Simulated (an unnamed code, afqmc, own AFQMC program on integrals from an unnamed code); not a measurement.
GaH2SO: results and run times by method

GaH2SO has 5 atoms, and is taken here as neutral and with spin multiplicity 2.

Neighbour distances: Ga–S 2.24 Å, Ga–O 1.80 Å, S–H 1.35 Å, O–H 0.96 Å. Single points, computed with the unnamed code. Settings: unrestricted.

Method   Basis                       Energy (hartree)  Correlation energy (hartree)  Wall time  Hardware                                           Notes
PBE      def2-TZVP (128 functions)   −2399.01579       –                             2.9 s      1 thread, AMD EPYC 7R13 (Zen 3)
r²SCAN   def2-TZVP (128 functions)   −2399.48372       –                             7.0 s      1 thread, AMD EPYC 7R13 (Zen 3)
B3LYP    def2-TZVP (128 functions)   −2399.62458       –                             4.3 s      1 thread, AMD EPYC 7R13 (Zen 3)
PBE0     def2-TZVP (128 functions)   −2399.08276       –                             4.2 s      1 thread, AMD EPYC 7R13 (Zen 3)
ωB97M-V  def2-TZVP (128 functions)   −2399.40430       –                             15 s       1 thread, AMD EPYC 7R13 (Zen 3)
B2PLYP   def2-TZVP (128 functions)   −2398.96509       –                             8.0 s      1 thread, AMD EPYC 7R13 (Zen 3)                    20 frozen orbitals
CCSD(T)  def2-TZVPP (149 functions)  −2397.42539       −0.52266                      9.0 s      1 × NVIDIA H100 + 1 thread, AMD EPYC 7R13 (Zen 3)  20 frozen orbitals
CCSD(T)  def2-QZVPP (276 functions)  −2397.51831       −0.56025                      25 s       1 × NVIDIA H100 + 1 thread, AMD EPYC 7R13 (Zen 3)  20 frozen orbitals

No ratio to PBE/def2-TZVP is drawn for the higher levels, because of different hardware or settings or searches for a lower state. A busy host probably lengthened several of these runs.

The geometry is the same as above. Single point, run with afqmc (an in-house AFQMC program). Settings: def2-TZVP (128 functions); unrestricted; 17 correlated electrons; integrals made beforehand. AFQMC/CISD (phaseless, with the CISD trial state; statistical error 0.36 millihartree) result: energy −2397.41582 hartree.

Neighbour distances at the start: Ga–S 2.21 Å, Ga–O 1.75 Å, S–H 1.33 Å, O–H 0.95 Å. Geometry optimisation, run with the unnamed code. Settings: def2-SVP (74 functions); unrestricted. PBE0 took 32 s on one NVIDIA H100 GPU and 1 thread of an AMD EPYC 7R13 (Zen 3). Result: energy −2398.60137 hartree, dipole 2.05 D.

A busy host probably lengthened the run of PBE0.

The AFQMC/CISD/def2-TZVP run was launched with:
    afqmc ham --method phaseless --trial cisd --walkers 1200 --populations 20 --least-time 60 --time-step 0.005 --steps-per-block 50 --equilibration-blocks 28 --max-blocks 4000 --target-error 0.00024 --factor-cut 1e-05 --start spin_pure --seed 5079 --release-times 0.24,0.51,0.99,1.5 --release-step 0.03 --release-every 4 --taylor-order 6

Each time is the wall time of a single run on a shared host, where other jobs can slow it. Other jobs may have used the GPU too. The unnamed code was a development build of December 2026, and later builds may differ in speed. Unless noted, its times include a search for a lower state from other starts. Results belong to these settings; their convergence is not shown here.
